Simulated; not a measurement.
# How long does B3LYP take for C2H11AlBNSi?

C2H11AlBNSi (SMILES [BH2][Al]([SiH3])[N](C)C) has 17 atoms, and is taken here as neutral and with spin multiplicity 1. A geometry optimisation at the B3LYP-D4/6-31G* level (120 basis functions) needed 3.5 min, on 2 threads of an Arm Neoverse V1.

Neighbour distances at the start include: Al–Si 2.33 Å, Al–N 1.94 Å, Al–B 2.05 Å, C–N 1.39 to 1.52 Å. Geometry optimisations, computed with an electronic-structure code.

| Method | Basis | Energy (hartree) | Dipole (D) | Wall time | Hardware |
| --- | --- | --- | --- | --- | --- |
| HF | def2-SVP (147 functions) | −691.81051 | 1.64 | 2.6 min | 2 threads, Arm Neoverse V2 |
| B3LYP-D4 | 6-31G* (120 functions) | −694.36019 | 1.71 | 3.5 min | 2 threads, Arm Neoverse V1 |

No ratio is drawn from the two times, since the runs differ in hardware and settings.

The B3LYP-D4/6-31G* run was launched with `dft run input.yaml --threads 2 --pin off --max-ram 3072MiB --backend cpu --events-out ev --progress --plain --runs-dir out`.

Each time is the wall time of a single run on a host shared with other jobs, which makes it rough. The program was a development build of December 2026, and later builds may differ in speed. Unless noted, its times include a search for a lower state from other starts. Results belong to these settings; their convergence is not shown here.
